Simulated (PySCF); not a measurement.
# C7H7FS: results and run times by method

C7H7FS (SMILES CSc1cccc(F)c1) has 16 atoms, and is taken here as neutral and with spin multiplicity 1. An NMR calculation at the PBE0/pcSseg-1 level (195 basis functions) finished in 87 s in PySCF, on 1 thread of an Intel Xeon at 2.5 GHz. Every run below took under five minutes.

Neighbour distances: C–S 1.79 to 1.82 Å, C–F 1.35 Å, C–C 1.38 to 1.39 Å, C–H 1.08 to 1.09 Å. NMR calculation, run with PySCF 2.14.0 (with in-house routines). Settings: pcSseg-1 (195 functions); density fitting. PBE0 took 87 s on 1 thread of an Intel Xeon at 2.5 GHz. Result: mean C shielding 62.0 ppm, mean H shielding 26.36 ppm, HOMO–LUMO gap 5.81 eV.

Another geometry was used too. Neighbour distances: C–S 1.76 to 1.82 Å, C–F 1.35 Å, C–C 1.38 to 1.39 Å, C–H 1.08 to 1.09 Å. NMR calculation, run with PySCF 2.14.0 (with in-house routines). Settings: pcSseg-1 (195 functions); density fitting; continuum solvent, methanol. KT2 took 63 s on 1 thread of an Intel Xeon at 2.7 GHz. Result: mean C shielding 75.0 ppm, mean H shielding 26.48 ppm, HOMO–LUMO gap 4.03 eV.

Times are wall-clock times, each measured once on a host shared with other jobs, which makes it rough. Results belong to these settings; their convergence is not shown here.
